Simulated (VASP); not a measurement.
What PBE and r²SCAN cost for SrCuSF

The system is a crystal of composition SrCuSF. A run at the r²SCAN+U level (8 atoms, 5×5×2 shifted k mesh) finished in 9.5 min in VASP, with 1 MPI rank on an Intel Xeon Platinum 8488C (Sapphire Rapids). Every run below took under ten minutes.

Cell: 8 atoms, space group P4/nmm, edges of 3.973, 3.973 and 8.697 Å, angles of 90°, 17.16 Å³ per atom. Single point with forces, stress, populations and fields on a grid, run with VASP 6.6.1. Settings: plane waves to 660 eV with PAW (Cu, F, S, Sr_sv); a 5×5×2 shifted k mesh; spin-polarised. r²SCAN+U (U = 1.87 eV on Cu) took 9.5 min with 1 MPI rank on an Intel Xeon Platinum 8488C (Sapphire Rapids). Result: no gap, pressure 19.4 GPa, largest force 8.272 eV/Å, net moment 3.61 μB.

The forces show that the atoms are well away from equilibrium. The time of r²SCAN+U includes a first step with PBE, which took 3.4 min.

Another cell: 8 atoms, space group P4/nmm, edges of 3.970, 3.970 and 8.690 Å, angles of 90°, 17.12 Å³ per atom. Single point with forces, stress and populations, computed with VASP 6.6.1. Settings: plane waves to 600 eV with PAW (Cu, F, S, Sr_sv); a 5×5×2 shifted k mesh; spin-polarised. PBE+U (U = 5.51 eV on Cu) took 1.9 min with 1 MPI rank on an Intel Xeon Platinum 8488C (Sapphire Rapids). Result: no gap, pressure 20.0 GPa, largest force 7.916 eV/Å, net moment 3.14 μB.

The forces show that the atoms are well away from equilibrium.

Each step of the r²SCAN+U run was launched with:
    mpirun -np 1 vasp_std > vasp.out

Times are wall-clock times, each measured once on a host shared with other jobs, which makes it rough. Results belong to these settings; their convergence is not shown here.
